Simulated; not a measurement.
# Timings for CH5SiSn: HF and r²SCAN

CH5SiSn (SMILES C[Si]=[SnH2]) has 8 atoms, and is taken here as neutral and with spin multiplicity 2. A run at the r²SCAN-D4/def2-SVP level (83 basis functions) finished in 2.0 s, on 2 threads of an Intel Xeon 6975P-C (Granite Rapids).

Neighbour distances: Sn–Si 2.60 Å, Si–C 1.92 Å, Sn–H 1.83 to 1.87 Å, C–H 1.09 Å. Single points, computed with an electronic-structure code. Settings: unrestricted. Each run used 2 threads of an Intel Xeon 6975P-C (Granite Rapids).
- r²SCAN-D4 (def2-SVP, 83 functions; no search from other starts; core potential): 2.0 s; energy −544.71708 hartree
- HF (STO-3G, 46 functions): 1.5 s; energy −6289.08396 hartree

No ratio is drawn from the two times, since the runs differ in settings.

The r²SCAN-D4/def2-SVP run was launched with `dft run input.yaml --threads 2 --pin off --max-ram 4350MiB --events-out events.jsonl --progress --plain --runs-dir runs`.

Times are wall-clock times, each measured once on a host shared with other jobs, which makes it rough. The program was a development build of December 2026, and later builds may differ in speed. Unless noted, its times include a search for a lower state from other starts. Results belong to these settings; their convergence is not shown here.
